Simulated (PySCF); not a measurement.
# The cost of calculations on C3H8Si2

C3H8Si2 (SMILES CC#C[SiH2][SiH3]) has 13 atoms, and is taken here as neutral and with spin multiplicity 1. A TDDFT calculation at the PBE0/def2-SVPD level (172 basis functions) took 15 s in PySCF, on 1 thread of an Arm Neoverse V2. Every run below took under a minute.

Neighbour distances include: Si–Si 2.31 Å, Si–C 1.85 Å, C–C 1.21 to 1.45 Å, Si–H 1.47 Å. TDDFT calculations with polarisability, computed with PySCF 2.14.0 (with in-house routines). Settings: density fitting. Each run used 1 thread of an Arm Neoverse V2.
- BP86 (pcSseg-0, 69 functions; 1 singlet; also fields on a grid): 8.9 s; lowest singlet excitation 5.98 eV, HOMO–LUMO gap 5.91 eV
- HCTH407 (def2-SVPD, 172 functions; 3 singlets and 2 triplets): 18 s; lowest singlet excitation 5.73 eV, HOMO–LUMO gap 5.62 eV
- PBE0 (def2-SVPD, 172 functions; 6 singlets and 2 triplets): 15 s; lowest singlet excitation 5.93 eV, HOMO–LUMO gap 7.53 eV

No ratio to BP86/pcSseg-0 is drawn for PBE0/def2-SVPD, since the runs differ in settings.

Times are wall-clock times, each measured once on a host shared with other jobs, which makes it rough. Results belong to these settings; their convergence is not shown here.
